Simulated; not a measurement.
# C4H11Sb at 9 levels of theory: results, times and hardware

C4H11Sb has 16 atoms, and is taken here as neutral and with spin multiplicity 1. A run at the CCSD(T)/def2-SVP level (137 basis functions) took 28 s, on 4 threads of an Arm Neoverse V2, building on an earlier run.

Neighbour distances: C–Sb 2.24 Å, C–C 1.53 Å, Sb–H 1.72 Å, C–H 1.10 to 1.11 Å. Single points, run with an electronic-structure code. Settings: no search from other starts. Hardware for each run: 4 threads of an Arm Neoverse V2.

| Method | Basis | Energy (hartree) | Correlation energy (hartree) | HOMO–LUMO gap (eV) | Dipole (D) | Wall time | Notes |
| --- | --- | --- | --- | --- | --- | --- | --- |
| PBE-D4 | def2-TZVP (240 functions) | −399.11402 | – | 4.61 | 0.94 | 3.5 s | core potential; started from an earlier run; also forces |
| B97M-V | def2-TZVP (240 functions) | −399.34375 | – | 4.90 | – | 13 s | core potential; started from an earlier run |
| r²SCAN-D4 | def2-TZVP (240 functions) | −399.33364 | – | 5.05 | – | 6.0 s | core potential; started from an earlier run |
| HF | STO-3G (58 functions) | −6407.39221 | – | 14.91 | – | 0.30 s |  |
| BHLYP-D4 | def2-TZVP (240 functions) | −399.17929 | – | 8.01 | – | 4.0 s | core potential; started from an earlier run |
| HSE06-D4 | def2-TZVP (240 functions) | −399.14304 | – | 5.60 | – | 4.3 s | core potential; started from an earlier run |
| PBE0-D4 | def2-TZVP (240 functions) | −399.15628 | – | 6.35 | – | 4.8 s | core potential; started from an earlier run |
| MP2 | def2-TZVP (240 functions) | −398.21331 | −1.04805 | – | – | 4.1 s | 8 frozen orbitals; core potential; started from an earlier run |
| CCSD(T) | def2-SVP (137 functions) | −397.80458 | −0.81533 | – | – | 28 s | 8 frozen orbitals; core potential; started from an earlier run |

No ratio to PBE-D4/def2-TZVP is drawn for the higher levels, since the runs differ in settings.

The CCSD(T)/def2-SVP run was launched with `dft run in.yaml --threads 4 --pin off --events-out ev --progress --plain --max-ram 4787MiB`.

Each time is the wall time of a single run on a host shared with other jobs, which makes it rough. The program was a development build of December 2026, and later builds may differ in speed. The results hold for the settings shown, and need not be converged.
